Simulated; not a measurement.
What PBE and r²SCAN cost for YbPdSn2

The system is a periodic cell of composition YbPdSn2. A run at the r²SCAN level (32 atoms, 3×3×2 shifted k mesh) finished in 45 s, on 8 threads of an Arm Neoverse V2. Every run below took under a minute.

Cell: 32 atoms, space group Cmcm, edges of 8.666, 8.666 and 11.258 Å, angles of 90°, 90° and 118°, 23.33 Å³ per atom. Single point with forces and stress, computed with an electronic-structure code. Settings: plane waves to 420 eV with PAW; a 3×3×2 shifted k mesh; no spin polarisation. PBE took 20 s on 8 threads of an Arm Neoverse V1. Result: no gap, pressure −0.1 GPa, largest force 0.036 eV/Å.

Another cell: 32 atoms, space group Cmcm, edges of 8.547, 8.547 and 11.173 Å, angles of 90°, 90° and 117.3°, 22.66 Å³ per atom. Single point with forces, stress and fields on a grid, run with an electronic-structure code. Settings: plane waves to 500 eV with PAW; a 3×3×2 shifted k mesh; no spin polarisation. r²SCAN took 45 s on 8 threads of an Arm Neoverse V2. Result: no gap, pressure 0.0 GPa, largest force 0.050 eV/Å.

The r²SCAN run was launched with:
    dft run input.yaml --threads 8 --pin off --max-ram 14336MiB --backend cpu --events-out ev --progress --plain --runs-dir out

Each time is the wall time of a single run on a shared host, where other jobs can slow it. The times of the program are those of a development build of December 2026. Results belong to these settings; their convergence is not shown here.
